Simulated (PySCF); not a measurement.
C7H6O2: results and run times by method

C7H6O2 (SMILES C#CC1=C(C(=O)O)CC1) has 15 atoms, and is taken here as neutral and with spin multiplicity 1. A TDDFT calculation at the PBE0/def2-SVPD level (234 basis functions) finished in 42 s in PySCF, on 1 thread of an Arm Neoverse V1.

Neighbour distances: C–O 1.21 to 1.35 Å, C–C 1.20 to 1.55 Å, O–H 0.97 Å, C–H 1.05 to 1.09 Å. TDDFT calculations with polarisability, run with PySCF 2.14.0 (with in-house routines). Settings: density fitting. Hardware for each run: 1 thread of an Arm Neoverse V1.

Method  Basis                      Lowest singlet excitation (eV)  HOMO–LUMO gap (eV)  Wall time  Notes
KT3     pcseg-1 (156 functions)    3.66                            3.42                34 s       1 singlet and 2 triplets; also fields on a grid
PBE0    def2-SVPD (234 functions)  4.22                            5.15                42 s       6 singlets and 2 triplets

No ratio is drawn from the two times, since the runs differ in settings.

Times are wall-clock times, each measured once on a shared host, where other jobs can slow it. Results belong to these settings; their convergence is not shown here.
